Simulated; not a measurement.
# GdSe at 2 levels of theory: results, times and hardware

The system is a crystal of composition GdSe. A run at the r²SCAN level (2 atoms, 5×5×5 k mesh) took 4.7 s, on 2 threads of an Arm Neoverse V2. Every run below took under ten seconds.

Cell: 2 atoms, space group Pm-3m, edges of 3.497 Å, angles of 90°, 21.38 Å³ per atom. Single points with forces, stress and populations, run with an electronic-structure code. Settings: a 5×5×5 k mesh; spin-polarised.
- LDA+U (plane waves to 420 eV with PAW; U = 4 eV on Gd; total moment held): 4.0 s on 2 threads of an Arm Neoverse N1; no gap, pressure 1.2 GPa, net moment 0.00 μB
- r²SCAN (plane waves to 500 eV with PAW; also fields on a grid): 4.7 s on 2 threads of an Arm Neoverse V2; no gap, pressure 7.2 GPa, net moment 7.87 μB

No cost ratio is given, since the runs differ in hardware and settings.

The r²SCAN run was launched with `dft run input.yaml --threads 2 --pin off --max-ram 3072MiB --backend cpu --events-out ev --progress --plain --runs-dir out`.

Each time is the wall time of a single run on a shared host, where other jobs can slow it. The program was a development build of December 2026, and later builds may differ in speed. With spin, its times can include a search for a lower state. Results belong to these settings; their convergence is not shown here.
